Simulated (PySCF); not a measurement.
C5H9P: results and run times by method

C5H9P (SMILES C=CCP=CC) has 15 atoms, and is taken here as neutral and with spin multiplicity 1. An NMR calculation at the PBE0 level (233 basis functions) finished in 34 s in PySCF, on 1 thread of an Arm Neoverse V2. Every run below took under a minute.

Neighbour distances: C–P 1.67 to 1.89 Å, C–C 1.32 to 1.49 Å, C–H 1.08 to 1.09 Å. NMR calculations with field gradients, run with PySCF 2.14.0 (with in-house routines). Settings: density fitting.

Method  Basis                        Mean C shielding (ppm)  Mean H shielding (ppm)  HOMO–LUMO gap (eV)  Wall time  Hardware                                        Notes
KT2     pcSseg-0 (76 functions)      91.8                    28.75                   3.92                13 s       1 thread, Intel Xeon Platinum 8375C (Ice Lake)  also a triplet excitation
PBE0    Sadlej pVTZ (233 functions)  94.4                    27.53                   5.64                34 s       1 thread, Arm Neoverse V2

No ratio is drawn from the two times, since the runs differ in hardware and settings.

Times are wall-clock times, each measured once on a host shared with other jobs, which makes it rough. Results belong to these settings; their convergence is not shown here.
